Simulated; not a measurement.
# GeSi2H2O at 2 levels of theory: results, times and hardware

GeSi2H2O (SMILES O=[SiH][Ge]#[SiH]) has 6 atoms, and is taken here as neutral and with spin multiplicity 1. A run at the r²SCAN-D4/def2-SVP level (92 basis functions) needed 2.1 s, on 2 threads of an Intel Xeon Platinum 8259CL (Cascade Lake).

Neighbour distances: Ge–Si 2.20 to 2.39 Å, Si–O 1.52 Å, Si–H 1.48 Å. Single points, computed with an electronic-structure code. Each run used 2 threads of an Intel Xeon Platinum 8259CL (Cascade Lake).

| Method | Basis | Energy (hartree) | HOMO–LUMO gap (eV) | Wall time | Notes |
| --- | --- | --- | --- | --- | --- |
| r²SCAN-D4 | def2-SVP (92 functions) | −2731.74715 | 1.97 | 2.1 s | no search from other starts |
| HF | STO-3G (43 functions) | −2697.73811 | – | 0.75 s |  |

No ratio is drawn from the two times, since the runs differ in settings.

The r²SCAN-D4/def2-SVP run was launched with `dft run input.yaml --threads 2 --pin off --max-ram 4350MiB --events-out events.jsonl --progress --plain --runs-dir runs`.

Each time is the wall time of a single run on a host shared with other jobs, which makes it rough. The program was a development build of December 2026, and later builds may differ in speed. Unless noted, its times include a search for a lower state from other starts. Results belong to these settings; their convergence is not shown here.
